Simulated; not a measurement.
# Timings for GaBGeSiH4: HF and r²SCAN

GaBGeSiH4 has 8 atoms, and is taken here as neutral and with spin multiplicity 1. A run at the r²SCAN-D4/def2-SVP level (116 basis functions) finished in 1.2 s, on 2 threads of an Intel Xeon 6975P-C (Granite Rapids). Every run below took under ten seconds.

Neighbour distances include: Ge–Si 2.47 Å, Ga–Si 2.51 Å, B–Ge 1.98 Å, Ga–H 1.89 Å. Single points, run with an electronic-structure code. Each one ran with 2 threads of an Intel Xeon 6975P-C (Granite Rapids).

| Method | Basis | Energy (hartree) | HOMO–LUMO gap (eV) | Wall time | Notes |
| --- | --- | --- | --- | --- | --- |
| r²SCAN-D4 | def2-SVP (116 functions) | −4317.81575 | 2.05 | 1.2 s | no search from other starts |
| HF | STO-3G (54 functions) | −4264.71507 | – | 0.90 s |  |

No ratio is drawn from the two times, since the runs differ in settings.

The r²SCAN-D4/def2-SVP run was launched with `dft run input.yaml --threads 2 --pin off --max-ram 4350MiB --events-out events.jsonl --progress --plain --runs-dir runs`.

Times are wall-clock times, each measured once on a host shared with other jobs, which makes it rough. The program was a development build of December 2026, and later builds may differ in speed. Unless noted, its times include a search for a lower state from other starts. Results belong to these settings; their convergence is not shown here.
